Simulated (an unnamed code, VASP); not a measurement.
# Timings for B3SbP2: PBE, HSE06 and more

The system is a crystal of composition B3SbP2. A run at the HSE06 level (6 atoms, 6×6×6 k mesh) took 3.7 min in the unnamed code, on 4 threads of an Arm Neoverse V1.

Cell: 6 atoms, space group Imm2, edges of 5.833 Å, angles of 146.5°, 60.1° and 131.6°, 13.53 Å³ per atom. Single points with forces, stress and bands on a path, run with the unnamed code. Settings: no spin polarisation. Each one ran with 4 threads of an Arm Neoverse V1.
- PBE (plane waves to 420 eV with PAW; 10×10×10 mesh; also fields on a grid): 15 s; gap 0.60 eV, pressure 1.3 GPa, largest force 0.095 eV/Å
- r²SCAN (plane waves to 500 eV with PAW; 10×10×10 mesh): 22 s; gap 0.73 eV, pressure 0.0 GPa, largest force 0.004 eV/Å
- HSE06 (plane waves to 420 eV with PAW; 6×6×6 mesh): 3.7 min; gap 1.23 eV, pressure −1.5 GPa, largest force 0.055 eV/Å
- PBE0 (plane waves to 420 eV with PAW; 6×6×6 mesh; also fields on a grid): 3.9 min; gap 1.90 eV, pressure −1.6 GPa, largest force 0.067 eV/Å

No ratio to PBE is drawn for r²SCAN, HSE06 or PBE0, since the runs differ in settings.

Starting cell: 6 atoms, space group Imm2, edges of 5.851 Å, angles of 146.5°, 60.1° and 131.6°, 13.65 Å³ per atom. Relaxation of cell and atoms, run with VASP 6.6.1. Settings: plane waves to 550 eV with PAW (B, P, Sb); an 8×8×8 k mesh; no spin polarisation; r²SCAN. Result: relaxed volume 13.51 Å³/atom, gap 0.76 eV.

r²SCAN includes a first relaxation with PBE.

The HSE06 run was launched with `dft run input.yaml --threads 4 --pin off --max-ram 6451MiB --backend cpu --events-out ev --progress --plain --runs-dir out`.

Each time is the wall time of a single run on a shared host, where other jobs can slow it. The unnamed code was a development build of December 2026, and later builds may differ in speed. Gaps are read on the k mesh, which can miss the band edges. The results hold for the settings shown, and need not be converged.
